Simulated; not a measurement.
# B2Ge3C3: results and run times by method

The system is a crystal of composition B2Ge3C3. A run at the r²SCAN level (8 atoms, 6×6×6 k mesh) finished in 18 s, on 1 thread of an Intel Xeon Platinum 8488C (Sapphire Rapids).

Cell: 8 atoms, space group R3m, edges of 4.471 Å, angles of 88.6°, 11.16 Å³ per atom. Single points with forces and stress, computed with an electronic-structure code. Settings: a 6×6×6 k mesh; no spin polarisation. Each run used 1 thread of an Intel Xeon Platinum 8488C (Sapphire Rapids).
- PBE (plane waves to 420 eV with PAW; also bands on a path, DOS, Bader charges, populations and fields on a grid): 2.7 min; no gap, pressure 0.0 GPa, largest force 0.004 eV/Å
- r²SCAN (plane waves to 500 eV with PAW): 18 s; no gap, pressure −3.3 GPa, largest force 0.272 eV/Å

No cost ratio is given, since the runs differ in settings.

The r²SCAN run was launched with `dft run input.yaml --threads 1 --pin off --max-ram 2560MiB --backend cpu --events-out ev --progress --plain --runs-dir out`.

Times are wall-clock times, each measured once on a shared host, where other jobs can slow it. The program was a development build of December 2026, and later builds may differ in speed. Results belong to these settings; their convergence is not shown here.
